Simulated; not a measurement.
# C2H10InNO: results and run times by method

C2H10InNO (SMILES C[NH2+][InH-]([CH3])[OH]) has 15 atoms, and is taken here as neutral and with spin multiplicity 1. A run at the CCSD(T)/def2-SVP level (132 basis functions) finished in 52 s, on 2 threads of an Arm Neoverse V1. Every run below took under a minute.

Neighbour distances include: In–O 2.07 Å, In–N 2.35 Å, In–C 2.16 Å, C–N 1.46 Å. Single points, run with an electronic-structure code. Settings: core potential. Each run used 2 threads of an Arm Neoverse V1.
- MP2 (def2-TZVPP, 314 functions; 8 frozen orbitals): 14 s; energy −401.31941 hartree, correlation energy −1.13930 hartree
- CCSD(T) (def2-SVP, 132 functions; 8 frozen orbitals): 52 s; energy −400.77250 hartree, correlation energy −0.85055 hartree

No cost ratio is given, since the runs differ in settings.

Another geometry was used too. Neighbour distances include: In–O 1.99 Å, In–N 2.36 Å, In–C 2.21 Å, C–N 1.46 Å. Single point, computed with an electronic-structure code. Settings: def2-SVP (132 functions); no search from other starts; core potential. r²SCAN-D4 took 3.6 s on 2 threads of an Arm Neoverse V1. Result: energy −402.13099 hartree, HOMO–LUMO gap 5.44 eV.

The CCSD(T)/def2-SVP run was launched with `dft run input.yaml --threads 2 --pin off --max-ram 6090MiB --events-out events.jsonl --progress --plain --runs-dir runs`.

Times are wall-clock times, each measured once on a host shared with other jobs, which makes it rough. The times of the program are those of a development build of December 2026. Unless noted, its times include a search for a lower state from other starts. Results belong to these settings; their convergence is not shown here.
